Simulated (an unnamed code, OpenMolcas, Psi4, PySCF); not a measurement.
# Timings for YCl3: PBE, CCSD(T) and more

YCl3 (SMILES [Cl][Y]([Cl])[Cl]) has 4 atoms, and is taken here as neutral and with spin multiplicity 3, which need not be its ground state.

Neighbour distances: Y–Cl 2.43 Å. Single points, computed with Psi4 1.11. Settings: def2-SVP (85 functions); unrestricted; core potential.

| Method | Energy (hartree) | Correlation energy (hartree) | Wall time | Hardware | Notes |
| --- | --- | --- | --- | --- | --- |
| PBE | −1418.03499 | – | 33 s | 1 thread, Intel Xeon at 2.5 GHz (Skylake/Cascade Lake) |  |
| r²SCAN | −1418.52806 | – | 83 s | 1 thread, Intel Xeon at 2.5 GHz (Skylake/Cascade Lake) | also forces |
| HF | −1416.02508 | – | 9.3 s | 1 thread, Intel Xeon at 2.5 GHz (Skylake/Cascade Lake) |  |
| B3LYP | −1418.64323 | – | 55 s | 1 thread, Intel Xeon at 2.5 GHz (Skylake/Cascade Lake) | also forces |
| HSE06 | −1418.17620 | – | 1.8 min | 1 thread, Intel Xeon at 2.5 GHz (Skylake/Cascade Lake) | also forces |
| ωB97M-V | −1418.42482 | – | 2.9 min | 1 thread, Intel Xeon at 2.5 GHz (Skylake/Cascade Lake) |  |
| DSD-PBEP86 | −1417.39169 | – | 23 s | 1 thread, Intel Xeon Platinum 8259CL (Cascade Lake) | 15 frozen orbitals; density fitting for correlation |
| MP2 | −1416.60066 | −0.57559 | 16 s | 1 thread, Intel Xeon at 2.5 GHz (Skylake/Cascade Lake) | 15 frozen orbitals |
| MP3 | −1416.63481 | −0.60973 | 14 s | 1 thread, Intel Xeon Platinum 8259CL (Cascade Lake) | 15 frozen orbitals |
| CCSD | −1416.63710 | −0.61203 | 3.2 min | 1 thread, Intel Xeon at 2.5 GHz (Skylake/Cascade Lake) | 15 frozen orbitals |

At the same numerical settings on the same kind of machine, ωB97M-V took about 5.1 times as long as PBE. No ratio to PBE is drawn for the other higher levels, since the runs differ in hardware or settings. MP2 gives 94 % of the correlation energy of CCSD.

Another geometry was used too. Neighbour distances: Y–Cl 2.56 Å. Single points, run with the unnamed code. Settings: def2-TZVP (151 functions); unrestricted; no search from other starts; core potential; started from an earlier run. Hardware for each run: 4 threads of an Arm Neoverse V2.

| Method | Energy (hartree) | Correlation energy (hartree) | Notes |
| --- | --- | --- | --- |
| PBE-D4 | −1418.52287 | – |  |
| r²SCAN-D4 | −1419.00416 | – |  |
| HF | −1416.54145 | – |  |
| PBE0-D4 | −1418.59941 | – |  |
| PBE-QIDH | −1418.25282 | – | 15 frozen orbitals |
| RPA@PBE | −1417.77033 | −1.31696 | 15 frozen orbitals |

No ratio to PBE-D4 is drawn for the higher levels, because of a start from an earlier run.

Neighbour distances: Y–Cl 2.43 Å. Single points, computed with OpenMolcas 26.06. Settings: def2-SVP (85 functions); core potential. Each one ran with 1 thread of an Intel Xeon 6975P-C (Granite Rapids).

| Method | Energy (hartree) | Dipole (D) | Notes |
| --- | --- | --- | --- |
| PBE | −1418.03498 | 0.00 | unrestricted |
| r²SCAN | −1418.52830 | 0.00 | unrestricted |
| HF | −1416.05379 | 7.90 | unrestricted |
| B3LYP | −1418.64323 | 0.00 | unrestricted |
| CCSD(T) | −1416.65442 | – | 15 frozen orbitals; restricted open-shell |

The geometry is the same as just above. Single points, run with PySCF 2.14.0. Settings: def2-SVP (85 functions); unrestricted; core potential.

| Method | Energy (hartree) | Correlation energy (hartree) | Hardware | Notes |
| --- | --- | --- | --- | --- |
| B3LYP | −1418.64323 | – | 1 thread, Arm Neoverse V1 |  |
| B2PLYP | −1418.02958 | – | 1 thread, Arm Neoverse V2 | 15 frozen orbitals |
| CCSD(T) | −1416.65680 | −0.63173 | 1 thread, Arm Neoverse V1 | 15 frozen orbitals |

The CCSD(T)/def2-SVP (OpenMolcas) run was launched with `pymolcas mol.inp > mol.log`.

Times are wall-clock times, each measured once on a shared host, where other jobs can slow it. The unnamed code was a development build of December 2026. The results hold for the settings shown, and need not be converged.
